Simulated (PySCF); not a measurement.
What HSE06 and PBE0 cost for C5H9NO

C5H9NO (SMILES COC1C=NCC1) has 16 atoms, and is taken here as neutral and with spin multiplicity 1. A TDDFT calculation at the PBE0/def2-SVPD level (215 basis functions) took 31 s in PySCF, on 1 thread of an Arm Neoverse V2. Every run below took under a minute.

Neighbour distances: C–O 1.41 Å, C–N 1.26 to 1.44 Å, C–C 1.51 to 1.55 Å, C–H 1.08 to 1.11 Å. TDDFT calculations with polarisability, computed with PySCF 2.14.0 (with in-house routines). Settings: density fitting. Each one ran with 1 thread of an Arm Neoverse V2.

Method  Basis                      Lowest singlet excitation (eV)  HOMO–LUMO gap (eV)  Wall time  Notes
HSE06   def2-SVP (143 functions)   5.40                            6.56                17 s       3 singlets and 5 triplets; Tamm–Dancoff; continuum solvent, benzene
PBE0    def2-SVPD (215 functions)  5.27                            7.24                31 s       6 singlets and 2 triplets

No ratio is drawn from the two times, since the runs differ in settings.

Times are wall-clock times, each measured once on a shared host, where other jobs can slow it. The results hold for the settings shown, and need not be converged.
